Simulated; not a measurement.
# What HF and r²SCAN cost for CH5NaOSi2

CH5NaOSi2 has 10 atoms, and is taken here as neutral and with spin multiplicity 1. A run at the r²SCAN-D4/def2-SVP level (104 basis functions) finished in 1.8 s, on 2 threads of an Arm Neoverse V2. Every run below took under ten seconds.

Neighbour distances include: Na–Si 2.67 Å, Si–O 1.60 to 1.72 Å, Si–C 1.76 Å, Na–O 2.70 Å. Single points, computed with an electronic-structure code. Hardware for each run: 2 threads of an Arm Neoverse V2.

| Method | Basis | Energy (hartree) | Wall time | Notes |
| --- | --- | --- | --- | --- |
| r²SCAN-D4 | def2-SVP (104 functions) | −857.16084 | 1.8 s | no search from other starts |
| HF | STO-3G (42 functions) | −845.13144 | 0.14 s |  |

No ratio is drawn from the two times, since the runs differ in settings.

The r²SCAN-D4/def2-SVP run was launched with `dft run input.yaml --threads 2 --pin off --max-ram 4350MiB --events-out events.jsonl --progress --plain --runs-dir runs`.

Each time is the wall time of a single run on a shared host, where other jobs can slow it. The program was a development build of December 2026, and later builds may differ in speed. Unless noted, its times include a search for a lower state from other starts. Results belong to these settings; their convergence is not shown here.
